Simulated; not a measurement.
# Timings for GaSe4: PBE and r²SCAN

The system is a crystal of composition GaSe4. A run at the r²SCAN level (10 atoms, 6×6×4 k mesh) finished in 1.8 min, on 1 thread of an Intel Xeon at 2.7 GHz. Every run below took under five minutes.

Cell: 10 atoms, space group P-42_1c, edges of 5.340, 5.340 and 9.745 Å, angles of 90°, 27.78 Å³ per atom. Single points with forces and stress, run with an electronic-structure code. Settings: no spin polarisation. Each one ran with 1 thread of an Intel Xeon at 2.7 GHz.
- PBE (plane waves to 420 eV with PAW; 4×4×2 mesh): 23 s; no gap, pressure 0.1 GPa, largest force 0.020 eV/Å
- r²SCAN (plane waves to 500 eV with PAW; 6×6×4 mesh): 1.8 min; no gap, pressure −1.6 GPa, largest force 0.340 eV/Å

No ratio is drawn from the two times, since the runs differ in settings.

The r²SCAN run was launched with `dft run input.yaml --threads 1 --pin off --max-ram 2560MiB --backend cpu --events-out ev --progress --plain --runs-dir out`.

Times are wall-clock times, each measured once on a shared host, where other jobs can slow it. The program was a development build of December 2026, and later builds may differ in speed. The results hold for the settings shown, and need not be converged.
